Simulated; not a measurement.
# Na3BGeH2 at 2 levels of theory: results, times and hardware

The system is a crystal of composition Na3BGeH2. A run at the r²SCAN level (7 atoms, 6×6×8 k mesh) finished in 55 s, on 1 thread of an Intel Xeon at 2.7 GHz. Every run below took under five minutes.

Cell: 7 atoms, space group Cm, edges of 5.485, 5.485 and 5.126 Å, angles of 117.4°, 117.4° and 83.4°, 17.24 Å³ per atom. Single points with forces and stress, run with an electronic-structure code. Settings: a 6×6×8 k mesh; no spin polarisation. Each run used 1 thread of an Intel Xeon at 2.7 GHz.

| Method | Basis | Gap (eV) | Pressure (GPa) | Largest force (eV/Å) | Wall time | Notes |
| --- | --- | --- | --- | --- | --- | --- |
| PBE | PAW, 420 eV | none | 0.0 | 0.007 | 3.1 min | also bands on a path, DOS, Bader charges, populations and fields on a grid |
| r²SCAN | PAW, 500 eV | 0.05 | −1.0 | 0.256 | 55 s |  |

No cost ratio is given, since the runs differ in settings.

The r²SCAN run was launched with `dft run input.yaml --threads 1 --pin off --max-ram 2560MiB --backend cpu --events-out ev --progress --plain --runs-dir out`.

Each time is the wall time of a single run on a host shared with other jobs, which makes it rough. The times of the program are those of a development build of December 2026. Gaps are read on the k mesh, which can miss the band edges. The results hold for the settings shown, and need not be converged.
